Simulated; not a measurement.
# Timings for Mo3S6: PBE, PBE0 and more

Mo3S6 has 9 atoms, and is taken here with a charge of +1 and with spin multiplicity 2. A run at the PBE0-D4/def2-TZVP level (342 basis functions) took 96 s, on 4 threads of an Arm Neoverse V2. Every run below took under five minutes.

Neighbour distances: Mo–Mo 2.67 Å, Mo–S 2.11 to 2.33 Å. Single points, computed with an electronic-structure code. Settings: def2-TZVP (342 functions); unrestricted; no search from other starts; core potential. Hardware for each run: 4 threads of an Arm Neoverse V2.

| Method | Energy (hartree) | Wall time | Notes |
| --- | --- | --- | --- |
| PBE-D4 | −2593.13232 | 56 s | started from an earlier run |
| r²SCAN-D4 | −2593.95836 | 2.3 min | started from an earlier run |
| PBE0-D4 | −2593.10442 | 96 s |  |

No ratio to PBE-D4 is drawn for r²SCAN-D4 or PBE0-D4, because of different settings or a start from an earlier run.

The PBE0-D4 run was launched with `dft run in.yaml --threads 4 --pin off --events-out ev --progress --plain --max-ram 6963MiB`.

Times are wall-clock times, each measured once on a host shared with other jobs, which makes it rough. The times of the program are those of a development build of December 2026. Results belong to these settings; their convergence is not shown here.
